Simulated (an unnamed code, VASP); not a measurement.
# How long does r²SCAN take for CaTlBr3?

The system is a crystal of composition CaTlBr3. A relaxation of cell and atoms at the r²SCAN+rVV10 level (10 atoms, 4×4×4 k mesh) finished in 4.4 h in VASP, with 1 MPI rank on an Intel Xeon.

Starting cell: 10 atoms, space group R3c, edges of 7.876 Å, angles of 59.2°, 33.94 Å³ per atom. Relaxation of cell and atoms, run with VASP 6.6.1. Settings: plane waves to 550 eV with PAW (Br, Ca_sv, Tl_d); a 4×4×4 k mesh; no spin polarisation. r²SCAN+rVV10 took 4.4 h with 1 MPI rank on an Intel Xeon. Result: relaxed volume 34.22 Å³/atom, gap 4.44 eV.

The time of r²SCAN+rVV10 includes a first relaxation with PBE, which took 38 min.

Starting cell: 10 atoms, space group R3c, edges of 7.822 Å, angles of 58.7°, 32.86 Å³ per atom. Relaxation of cell and atoms, run with the unnamed code. Settings: plane waves to 420 eV with PAW; a 4×4×4 k mesh; no spin polarisation; PBEsol. Result: relaxed volume 33.94 Å³/atom, gap 4.04 eV.

Each step of the r²SCAN+rVV10 run was launched with `mpirun -np 1 vasp_std > vasp.out`.

Times are wall-clock times, each measured once on a shared host, where other jobs can slow it. Gaps are read on the k mesh, which can miss the band edges. Results belong to these settings; their convergence is not shown here.
